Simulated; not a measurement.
Timings for C2H4SSe: PBE, CCSD(T) and more

C2H4SSe (SMILES CC(S)=[Se]) has 8 atoms, and is taken here as neutral and with spin multiplicity 1. A run at the CCSD(T)/def2-TZVPP level (208 basis functions) finished in 87 s, on 4 threads of an Arm Neoverse V1.

Neighbour distances include: C–Se 1.77 Å, C–S 1.72 Å, C–C 1.49 Å, S–H 1.35 Å. Single points, computed with an electronic-structure code. Each one ran with 4 threads of an Arm Neoverse V1.

Method     Basis                       Energy (hartree)  Correlation energy (hartree)  HOMO–LUMO gap (eV)  Dipole (D)  Wall time  Notes
PBE-D4     def2-TZVPP (208 functions)  −2877.76389       –                             2.05                3.31        2.1 s      also forces
r²SCAN-D4  def2-TZVPP (208 functions)  −2878.30702       –                             2.33                3.55        4.4 s      also forces
PBE0-D4    def2-TZVPP (208 functions)  −2877.87647       –                             3.95                –           2.5 s
ωB97M-V    def2-TZVPP (208 functions)  −2878.19012       –                             8.11                3.43        9.5 s      also forces
ωB97X-V    def2-TZVPP (208 functions)  −2878.08002       –                             8.27                –           7.0 s
B2PLYP     def2-TZVPP (208 functions)  −2877.81208       –                             –                   –           5.5 s      16 frozen orbitals
MP2        def2-QZVPP (393 functions)  −2876.64134       −1.12474                      –                   –           19 s       16 frozen orbitals
CCSD(T)    def2-TZVPP (208 functions)  −2876.30830       −0.85394                      –                   –           87 s       16 frozen orbitals

With matching settings and hardware, r²SCAN-D4/def2-TZVPP took about 2.1 times as long as PBE-D4/def2-TZVPP, and ωB97M-V/def2-TZVPP about 4.5 times. No ratio to PBE-D4/def2-TZVPP is drawn for the other higher levels, since the runs differ in settings.

The CCSD(T)/def2-TZVPP run was launched with:
    dft run in.yaml --threads 4 --pin off --events-out ev --progress --plain --max-ram 10444MiB

Each time is the wall time of a single run on a shared host, where other jobs can slow it. The program was a development build of December 2026, and later builds may differ in speed. Unless noted, its times include a search for a lower state from other starts. The results hold for the settings shown, and need not be converged.
